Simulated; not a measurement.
# GeSiOF2: results and run times by method

GeSiOF2 has 5 atoms, and is taken here as neutral and with spin multiplicity 1. A run at the r²SCAN-D4/def2-SVP level (92 basis functions) finished in 2.2 s, on 1 thread of an Arm Neoverse V2.

Neighbour distances: Ge–F 1.86 to 1.87 Å, Si–O 1.52 Å. No bond of normal length joins GeF2 and SiO, which come within 2.42 Å. Single points, computed with an electronic-structure code. Hardware for each run: 1 thread of an Arm Neoverse V2.

| Method | Basis | Energy (hartree) | HOMO–LUMO gap (eV) | Wall time | Notes |
| --- | --- | --- | --- | --- | --- |
| r²SCAN-D4 | def2-SVP (92 functions) | −2640.77122 | 4.16 | 2.2 s | no search from other starts |
| HF | STO-3G (42 functions) | −2607.22155 | – | 0.30 s |  |

No cost ratio is given, since the runs differ in settings.

The r²SCAN-D4/def2-SVP run was launched with `dft run input.yaml --threads 1 --pin off --max-ram 2610MiB --events-out events.jsonl --progress --plain --runs-dir runs`.

Each time is the wall time of a single run on a host shared with other jobs, which makes it rough. The times of the program are those of a development build of December 2026. Unless noted, its times include a search for a lower state from other starts. The results hold for the settings shown, and need not be converged.
